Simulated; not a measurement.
# What PBE and r²SCAN cost for SiN2

The system is a crystal of composition SiN2. A run at the r²SCAN level (12 atoms, 4×4×4 k mesh) took 17 s, on 2 threads of an Arm Neoverse V1.

Starting cell: 12 atoms, space group Imma, edges of 7.268 Å, angles of 136.2°, 94.2° and 101.8°, 20.48 Å³ per atom. Relaxation of cell and atoms, computed with an electronic-structure code. Settings: plane waves to 420 eV with PAW; an 8×8×8 k mesh; no spin polarisation. PBE took 11 min on 2 threads of an Arm Neoverse V1. Result: relaxed volume 22.08 Å³/atom, no gap.

Another cell: 12 atoms, space group Imma, edges of 7.206 Å, angles of 136.2°, 94.4° and 101.6°, 19.98 Å³ per atom. Single point with forces and stress, run with an electronic-structure code. Settings: plane waves to 500 eV with PAW; a 4×4×4 k mesh; no spin polarisation. r²SCAN took 17 s on 2 threads of an Arm Neoverse V1. Result: no gap, pressure 6.9 GPa, largest force 0.171 eV/Å.

The r²SCAN run was launched with `dft run input.yaml --threads 2 --pin off --max-ram 5120MiB --backend cpu --events-out ev --progress --plain --runs-dir out`.

Times are wall-clock times, each measured once on a host shared with other jobs, which makes it rough. The program was a development build of December 2026, and later builds may differ in speed. The results hold for the settings shown, and need not be converged.
